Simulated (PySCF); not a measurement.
# The cost of calculations on C11H16O3S

C11H16O3S (SMILES CCCCOS(=O)(=O)c1ccc(C)cc1) has 31 atoms, and is taken here as neutral and with spin multiplicity 1. An NMR calculation at the PBE0/pcSseg-2 level (771 basis functions) needed 56 s in PySCF, on 4 threads of an Arm Neoverse V2.

Neighbour distances include: S–O 1.45 to 1.62 Å, C–S 1.76 Å, C–O 1.44 Å, C–C 1.39 to 1.53 Å. NMR calculations, computed with PySCF 2.14.0 (with in-house routines). Settings: pcSseg-2 (771 functions); density fitting. Each run used 4 threads of an Arm Neoverse V2.
- KT3: 30 s; mean C shielding 95.9 ppm, mean H shielding 27.87 ppm, HOMO–LUMO gap 4.54 eV
- PBE0: 56 s; mean C shielding 92.6 ppm, mean H shielding 27.71 ppm, HOMO–LUMO gap 6.38 eV

No ratio is drawn from the two times, since the runs differ in settings.

Each time is the wall time of a single run on a shared host, where other jobs can slow it. Results belong to these settings; their convergence is not shown here.
